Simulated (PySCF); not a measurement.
# What PBE and B3LYP cost for C2H10OSi2

C2H10OSi2 (SMILES COC([SiH3])[SiH3]) has 15 atoms, and is taken here as neutral and with spin multiplicity 1. An NMR calculation at the B3LYP/pcSseg-1 level (149 basis functions) finished in 19 s in PySCF, on 1 thread of an Arm Neoverse V1. Every run below took under a minute.

Neighbour distances: Si–C 1.90 to 1.91 Å, C–O 1.40 to 1.42 Å, Si–H 1.49 to 1.50 Å, C–H 1.10 to 1.11 Å. NMR calculations, run with PySCF 2.14.0 (with in-house routines). Settings: pcSseg-1 (149 functions); density fitting. Each one ran with 1 thread of an Arm Neoverse V1.

| Method | Mean C shielding (ppm) | Mean H shielding (ppm) | HOMO–LUMO gap (eV) | Wall time |
| --- | --- | --- | --- | --- |
| OPBE | 128.0 | 27.55 | 5.51 | 23 s |
| PBE | 118.9 | 27.49 | 5.28 | 22 s |
| B3LYP | 119.4 | 27.81 | 7.11 | 19 s |
| PBE0 | 126.3 | 27.65 | 7.54 | 14 s |
| ωB97X-D | 126.9 | 27.79 | 11.15 | 22 s |

At the same numerical settings on the same kind of machine, PBE0 took about 0.63 times as long as PBE. A ratio under one can come from fewer iterations or a quieter host.

Times are wall-clock times, each measured once on a shared host, where other jobs can slow it. Results belong to these settings; their convergence is not shown here.
